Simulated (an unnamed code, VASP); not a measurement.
# Tl2GeF4: results by method

The system is a crystal of composition Tl2GeF4. A relaxation of cell and atoms at the r²SCAN+rVV10 level (7 atoms, 4×4×8 k mesh) needed 45 s in the unnamed code, on 4 threads of an Arm Neoverse V1.

Starting cell: 7 atoms, space group P4/mmm, edges of 6.683, 6.683 and 3.163 Å, angles of 90°, 20.18 Å³ per atom. Relaxation of cell and atoms, run with the unnamed code. Settings: plane waves to 500 eV with PAW; a 4×4×8 k mesh; no spin polarisation. r²SCAN+rVV10 took 45 s on 4 threads of an Arm Neoverse V1. Result: relaxed volume 19.62 Å³/atom, gap 0.19 eV.

The cell is the same as at the start above. Single point with forces and stress, run with VASP 6.6.1. Settings: plane waves to 600 eV with PAW (F, Ge_d, Tl_d); a 4×4×6 k mesh; no spin polarisation; PBEsol with 1 MPI rank on an AMD EPYC (Zen 3). Result: no gap, pressure −0.1 GPa, largest force 0.040 eV/Å.

The r²SCAN+rVV10 run was launched with `dft run input.yaml --threads 4 --pin off --max-ram 4608MiB --backend cpu --events-out ev --progress --plain --runs-dir out`.

Each time is the wall time of a single run on a host shared with other jobs, which makes it rough. The times of the unnamed code are those of a development build of December 2026. Gaps are read on the k mesh, which can miss the band edges. The results hold for the settings shown, and need not be converged.
